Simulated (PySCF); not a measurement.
# How long does PBE0 take for C7H5FO?

C7H5FO (SMILES O=c1cccc(F)cc1) has 14 atoms, and is taken here as neutral and with spin multiplicity 1. A run at the PBE0/def2-SVP level (151 basis functions) needed 9.5 s in PySCF, on 1 thread of an Arm Neoverse V2. Every run below took under ten seconds.

Neighbour distances: C–F 1.35 Å, C–O 1.22 Å, C–C 1.35 to 1.47 Å, C–H 1.08 Å. Single points, computed with PySCF 2.14.0 (with in-house routines). Settings: density fitting. Each one ran with 1 thread of an Arm Neoverse V2.
- HF (6-31+G*, 172 functions; continuum solvent, water): 3.9 s; energy −442.26858 hartree, HOMO–LUMO gap 9.99 eV, dipole 5.13 D
- PBE0 (def2-SVP, 151 functions; continuum solvent, methanol): 9.5 s; energy −443.96383 hartree, HOMO–LUMO gap 4.60 eV, dipole 4.28 D

No cost ratio is given, since the runs differ in settings.

Each time is the wall time of a single run on a shared host, where other jobs can slow it. The results hold for the settings shown, and need not be converged.
